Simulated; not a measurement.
# Timings for C3H6InN: LDA, CCSD(T) and more

C3H6InN has 11 atoms, and is taken here as neutral and with spin multiplicity 1. A run at the CCSD(T)/def2-TZVPP level (258 basis functions) took 4.8 min, on 4 threads of an Arm Neoverse V1.

Neighbour distances include: In–C 2.21 to 2.46 Å, C–N 1.34 Å, C–C 1.22 to 1.43 Å, In–H 1.72 Å. Single points, run with an electronic-structure code. Settings: core potential. Each run used 4 threads of an Arm Neoverse V1.

| Method | Basis | Energy (hartree) | Correlation energy (hartree) | HOMO–LUMO gap (eV) | Dipole (D) | Wall time | Notes |
| --- | --- | --- | --- | --- | --- | --- | --- |
| LDA | def2-TZVPP (258 functions) | −360.92062 | – | 3.56 | – | 1.5 s |  |
| BLYP-D4 | def2-TZVPP (258 functions) | −362.68300 | – | 3.56 | – | 2.8 s |  |
| B97M-V | def2-TZVPP (258 functions) | −362.78202 | – | 3.96 | – | 12 s |  |
| r²SCAN-D4 | def2-TZVPP (258 functions) | −362.75147 | – | 4.14 | 1.82 | 6.0 s | also forces |
| CAM-B3LYP-D4 | def2-TZVPP (258 functions) | −362.67169 | – | 7.47 | – | 4.1 s |  |
| HSE06-D4 | def2-TZVPP (258 functions) | −362.56699 | – | 4.73 | – | 3.8 s |  |
| PBE0-D4 | def2-TZVPP (258 functions) | −362.57860 | – | 5.47 | – | 3.7 s |  |
| PBE-QIDH | def2-TZVPP (258 functions) | −362.33744 | – | – | – | 7.5 s | 8 frozen orbitals |
| MP2 | def2-QZVPP (490 functions) | −361.94290 | −1.21861 | – | – | 32 s | 8 frozen orbitals |
| RPA@PBE | def2-TZVPP (258 functions) | −362.18656 | −1.53300 | – | – | 8.5 s | 8 frozen orbitals |
| CCSD(T) | def2-TZVPP (258 functions) | −361.76397 | −1.04868 | – | – | 4.8 min | 8 frozen orbitals |

With matching settings and hardware, PBE-QIDH/def2-TZVPP took about 5.0 times as long as LDA/def2-TZVPP, RPA@PBE/def2-TZVPP about 5.7 times and CCSD(T)/def2-TZVPP about 190 times. No ratio to LDA/def2-TZVPP is drawn for r²SCAN-D4/def2-TZVPP or MP2/def2-QZVPP, since the runs differ in settings.

The CCSD(T)/def2-TZVPP run was launched with `dft run in.yaml --threads 4 --pin off --events-out ev --progress --plain --max-ram 10444MiB`.

Each time is the wall time of a single run on a host shared with other jobs, which makes it rough. The program was a development build of December 2026, and later builds may differ in speed. Unless noted, its times include a search for a lower state from other starts. Results belong to these settings; their convergence is not shown here.
